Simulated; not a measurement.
# The cost of calculations on CH7B2ClSi

CH7B2ClSi (SMILES CB([SiH3])BCl) has 12 atoms, and is taken here as neutral and with spin multiplicity 1. A run at the CCSD(T)/def2-TZVPP level (275 basis functions) needed 3.1 min, on 4 threads of an Arm Neoverse V1. Every run below took under five minutes.

Neighbour distances include: B–Cl 1.76 Å, B–Si 2.03 Å, B–C 1.56 Å, B–B 1.65 Å. Single points, computed with an electronic-structure code. Hardware for each run: 4 threads of an Arm Neoverse V1.

| Method | Basis | Energy (hartree) | Correlation energy (hartree) | HOMO–LUMO gap (eV) | Dipole (D) | Wall time | Notes |
| --- | --- | --- | --- | --- | --- | --- | --- |
| PBE-D4 | def2-TZVPP (275 functions) | −841.28012 | – | 3.27 | 1.56 | 3.1 s | also forces |
| r²SCAN-D4 | def2-TZVPP (275 functions) | −841.64469 | – | 3.79 | 1.63 | 6.0 s | also forces |
| B3LYP-D4 | def2-TZVPP (275 functions) | −841.83188 | – | 5.10 | 1.58 | 6.5 s | also forces |
| PBE0-D4 | def2-TZVPP (275 functions) | −841.37078 | – | 5.44 | – | 3.8 s |  |
| ωB97X-V | def2-TZVPP (275 functions) | −841.62808 | – | 9.97 | – | 9.5 s |  |
| B2PLYP | def2-TZVPP (275 functions) | −841.41332 | – | – | – | 7.0 s | 13 frozen orbitals |
| MP2 | def2-QZVPP (521 functions) | −840.56755 | −0.73742 | – | – | 29 s | 13 frozen orbitals |
| CCSD(T) | def2-TZVPP (275 functions) | −840.59274 | −0.78821 | – | – | 3.1 min | 13 frozen orbitals |

With matching settings and hardware, r²SCAN-D4/def2-TZVPP took about 2.0 times as long as PBE-D4/def2-TZVPP, and B3LYP-D4/def2-TZVPP about 2.1 times. No ratio to PBE-D4/def2-TZVPP is drawn for the other higher levels, since the runs differ in settings.

The CCSD(T)/def2-TZVPP run was launched with `dft run in.yaml --threads 4 --pin off --events-out ev --progress --plain --max-ram 10444MiB`.

Each time is the wall time of a single run on a host shared with other jobs, which makes it rough. The program was a development build of December 2026, and later builds may differ in speed. Unless noted, its times include a search for a lower state from other starts. Results belong to these settings; their convergence is not shown here.
